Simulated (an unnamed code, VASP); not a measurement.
# RbNdSe2 at 2 levels of theory: results, times and hardware

The system is a crystal of composition RbNdSe2. A run at the r²SCAN level (4 atoms, 5×5×5 k mesh) took 1.9 h in VASP, with 1 MPI rank on an AMD EPYC (Zen 5).

Cell: 4 atoms, space group R-3m, edges of 8.250 Å, angles of 30.4°, 31.93 Å³ per atom. Single point with forces, stress and populations, computed with VASP 6.6.1. Settings: plane waves to 800 eV with PAW (Nd, Rb_sv, Se); a 5×5×5 k mesh; spin-polarised. r²SCAN took 1.9 h with 1 MPI rank on an AMD EPYC (Zen 5). Result: gap 1.57 eV, pressure 1.2 GPa, largest force 0.075 eV/Å, net moment 3.00 μB.

The time of r²SCAN includes a first step with PBE, which took 55 min.

The cell is the same as above. Single point with forces, stress and populations, run with the unnamed code. Settings: plane waves to 420 eV with PAW; a 5×5×5 k mesh; no spin polarisation; PBEsol+U (U = 8 eV on Nd). Result: no gap, pressure 0.2 GPa, largest force 0.229 eV/Å.

Each step of the r²SCAN run was launched with `mpirun -np 1 vasp_std > vasp.out`.

Times are wall-clock times, each measured once on a shared host, where other jobs can slow it. The unnamed code was a development build of December 2026. Gaps are read on the k mesh, which can miss the band edges. Some runs may not have reached the lowest state. The results hold for the settings shown, and need not be converged.
